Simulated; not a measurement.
# What HF and r²SCAN cost for C2H6CdO

C2H6CdO has 10 atoms, and is taken here as neutral and with spin multiplicity 3, which need not be its ground state. A run at the r²SCAN-D4/def2-SVP level (103 basis functions) finished in 4.2 s, on 2 threads of an Arm Neoverse V2. Every run below took under ten seconds.

Neighbour distances: Cd–O 2.17 Å, C–C 1.48 Å, O–H 0.96 Å, C–H 1.08 to 1.10 Å. No bond of normal length joins C2H5 and CdHO, which come within 2.81 Å. Single points, computed with an electronic-structure code. Settings: unrestricted. Hardware for each run: 2 threads of an Arm Neoverse V2.

| Method | Basis | Energy (hartree) | Wall time | Notes |
| --- | --- | --- | --- | --- |
| r²SCAN-D4 | def2-SVP (103 functions) | −322.52746 | 4.2 s | no search from other starts; core potential |
| HF | STO-3G (48 functions) | −5563.60174 | 0.84 s |  |

No cost ratio is given, since the runs differ in settings.

The r²SCAN-D4/def2-SVP run was launched with `dft run input.yaml --threads 2 --pin off --max-ram 5220MiB --events-out events.jsonl --progress --plain --runs-dir runs`.

Times are wall-clock times, each measured once on a shared host, where other jobs can slow it. The times of the program are those of a development build of December 2026. Unless noted, its times include a search for a lower state from other starts. The results hold for the settings shown, and need not be converged.
